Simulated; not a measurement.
B3SiH7S: results and run times by method

B3SiH7S has 12 atoms, and is taken here as neutral and with spin multiplicity 1. A run at the CCSD(T)/def2-SVP level (113 basis functions) finished in 3.3 s, on 2 threads of an AMD EPYC 9R45 (Zen 5). Every run below took under ten seconds.

Neighbour distances include: Si–S 2.26 Å, B–S 1.92 Å, B–Si 1.98 to 1.99 Å, B–B 1.94 Å. Single points, run with an electronic-structure code. Hardware for each run: 2 threads of an AMD EPYC 9R45 (Zen 5).

Method   Basis                       Energy (hartree)  Correlation energy (hartree)  HOMO–LUMO gap (eV)  Dipole (D)  Wall time  Notes
PBE0     def2-SVPD (167 functions)   −765.78777        –                             4.67                1.66        2.1 s      also forces
MP2      def2-TZVPP (275 functions)  −765.23662        −0.63978                      –                   –           3.3 s      13 frozen orbitals
CCSD(T)  def2-SVP (113 functions)    −764.87932        −0.60266                      –                   –           3.3 s      13 frozen orbitals

No ratio to PBE0/def2-SVPD is drawn for MP2/def2-TZVPP or CCSD(T)/def2-SVP, since the runs differ in settings.

The CCSD(T)/def2-SVP run was launched with:
    dft run input.yaml --threads 2 --pin off --max-ram 4350MiB --events-out events.jsonl --progress --plain --runs-dir runs

Times are wall-clock times, each measured once on a host shared with other jobs, which makes it rough. The program was a development build of December 2026, and later builds may differ in speed. Unless noted, its times include a search for a lower state from other starts. The results hold for the settings shown, and need not be converged.
